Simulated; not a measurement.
# Cs3Sb: results and run times by method

The system is a crystal of composition Cs3Sb. A relaxation of cell and atoms at the r²SCAN+rVV10 level (4 atoms, 4×4×4 k mesh) took 30 s, on 2 threads of an Arm Neoverse V2. Every run below took under five minutes.

Starting cell: 4 atoms, space group Pm-3m, edges of 5.754 Å, angles of 90°, 47.63 Å³ per atom. Relaxation of cell and atoms, computed with an electronic-structure code. Settings: plane waves to 500 eV with PAW; a 4×4×4 k mesh; no spin polarisation. r²SCAN+rVV10 took 30 s on 2 threads of an Arm Neoverse V2. Result: relaxed volume 48.06 Å³/atom, no gap.

Starting cell: 8 atoms, space group P1, edges of 5.696, 11.612 and 5.740 Å, angles of 89.9°, 89.8° and 89.7°, 47.45 Å³ per atom. Relaxation of cell and atoms, computed with an electronic-structure code. Settings: plane waves to 420 eV with PAW; a 4×2×4 k mesh; no spin polarisation. PBEsol took 60 s on 2 threads of an Arm Neoverse V2. Result: relaxed volume 47.70 Å³/atom, no gap.

The r²SCAN+rVV10 run was launched with `dft run input.yaml --threads 2 --pin off --max-ram 2211MiB --backend cpu --events-out ev --progress --plain --runs-dir out`.

Times are wall-clock times, each measured once on a host shared with other jobs, which makes it rough. The times of the program are those of a development build of December 2026. The results hold for the settings shown, and need not be converged.
